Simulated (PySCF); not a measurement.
# The cost of calculations on C6H4O2S

C6H4O2S (SMILES C#CC1=CC=CS1(=O)=O) has 13 atoms, and is taken here as neutral and with spin multiplicity 1. An NMR calculation at the PBE0/pcSseg-1 level (180 basis functions) took 45 s in PySCF, on 1 thread of an Arm Neoverse N1. Every run below took under five minutes.

Neighbour distances: S–O 1.43 Å, C–S 1.80 to 1.83 Å, C–C 1.20 to 1.45 Å, C–H 1.05 to 1.08 Å. NMR calculations, computed with PySCF 2.14.0 (with in-house routines). Settings: density fitting. Hardware for each run: 1 thread of an Arm Neoverse N1.

| Method | Basis | Mean C shielding (ppm) | Mean H shielding (ppm) | HOMO–LUMO gap (eV) | Wall time | Notes |
| --- | --- | --- | --- | --- | --- | --- |
| PBE | pcSseg-1 (180 functions) | 61.8 | 25.80 | 2.70 | 61 s | also field gradients and a triplet excitation |
| PBE0 | pcSseg-1 (180 functions) | 64.4 | 25.76 | 4.50 | 45 s | also field gradients and a triplet excitation |
| ωB97X-D | pcseg-1 (150 functions) | 76.4 | 26.14 | 7.93 | 35 s |  |

No ratio to PBE/pcSseg-1 is drawn for PBE0/pcSseg-1 or ωB97X-D/pcseg-1, since the runs differ in settings.

Times are wall-clock times, each measured once on a host shared with other jobs, which makes it rough. The results hold for the settings shown, and need not be converged.
